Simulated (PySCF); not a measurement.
# MgSiH4SO: results and run times by method

MgSiH4SO (SMILES [SiH3][O][Mg][SH]) has 8 atoms, and is taken here as neutral and with spin multiplicity 1. A run at the CCSD(T)/6-31G** level (88 basis functions) took 39 s in PySCF, on 1 thread of an Arm Neoverse V1. Every run below took under a minute.

Neighbour distances include: Mg–S 2.28 Å, Si–O 1.61 Å, Mg–O 1.79 Å, S–H 1.35 Å. Single points, computed with PySCF 2.14.0.

| Method | Basis | Energy (hartree) | Correlation energy (hartree) | HOMO–LUMO gap (eV) | Dipole (D) | Wall time | Hardware | Notes |
| --- | --- | --- | --- | --- | --- | --- | --- | --- |
| r²SCAN | 6-31G (56 functions) | −965.24649 | – | 4.46 | 1.39 | 26 s | 1 thread, Intel Xeon at 2.7 GHz | also forces |
| HF | def2-SVP (88 functions) | −963.05890 | – | 10.71 | 0.91 | 5.7 s | 1 thread, Intel Xeon at 2.7 GHz | also forces |
| B3LYP | 6-31G* (80 functions) | −965.52136 | – | 5.26 | 0.86 | 28 s | 1 thread, Intel Xeon at 2.7 GHz | Cartesian functions; also forces |
| PBE0 | def2-SVP (88 functions) | −964.71885 | – | 5.83 | 1.02 | 29 s | 1 thread, Intel Xeon at 2.7 GHz | also forces |
| ωB97X | def2-SVP (88 functions) | −965.14090 | – | 9.85 | 0.90 | 38 s | 1 thread, Intel Xeon at 2.7 GHz | also forces |
| CCSD(T) | 6-31G** (88 functions) | −963.83698 | −0.48239 | – | – | 39 s | 1 thread, Arm Neoverse V1 | 12 frozen orbitals |

At the same numerical settings on the same kind of machine, PBE0/def2-SVP took about 5.1 times as long as HF/def2-SVP. No ratio to HF/def2-SVP is drawn for B3LYP/6-31G* or CCSD(T)/6-31G**, since the runs differ in hardware or settings.

The CCSD(T)/6-31G** run was launched with `OMP_NUM_THREADS=1 python input.py`.

Times are wall-clock times, each measured once on a host shared with other jobs, which makes it rough. Results belong to these settings; their convergence is not shown here.
